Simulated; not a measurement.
# CoGa3 at 2 levels of theory: results, times and hardware

The system is a crystal of composition CoGa3. A run at the r²SCAN level (16 atoms, 5×5×5 k mesh) took 17 s, on 6 threads of an Intel Xeon Platinum 8488C (Sapphire Rapids). Every run below took under five minutes.

Starting cell: 16 atoms, space group P4_2/mnm, edges of 6.230, 6.230 and 6.431 Å, angles of 90°, 15.60 Å³ per atom. Relaxation of cell and atoms, computed with an electronic-structure code. Settings: plane waves to 420 eV with PAW; a 6×6×6 k mesh; no spin polarisation. PBE took 3.8 min on 4 threads of an Arm Neoverse N1. Result: relaxed volume 15.88 Å³/atom, no gap.

Another cell: 16 atoms, space group P4_2/mnm, edges of 6.237, 6.237 and 6.435 Å, angles of 90°, 15.64 Å³ per atom. Single point with forces and stress, run with an electronic-structure code. Settings: plane waves to 500 eV with PAW (an earlier set); a 5×5×5 k mesh; no spin polarisation. r²SCAN took 17 s on 6 threads of an Intel Xeon Platinum 8488C (Sapphire Rapids). Result: no gap, pressure −2.4 GPa, largest force 0.211 eV/Å.

The r²SCAN run was launched with `dft run input.yaml --threads 6 --pin off --max-ram 14336MiB --backend cpu --events-out ev --progress --plain --runs-dir out`.

Each time is the wall time of a single run on a shared host, where other jobs can slow it. The program was a development build of December 2026, and later builds may differ in speed. Results belong to these settings; their convergence is not shown here.
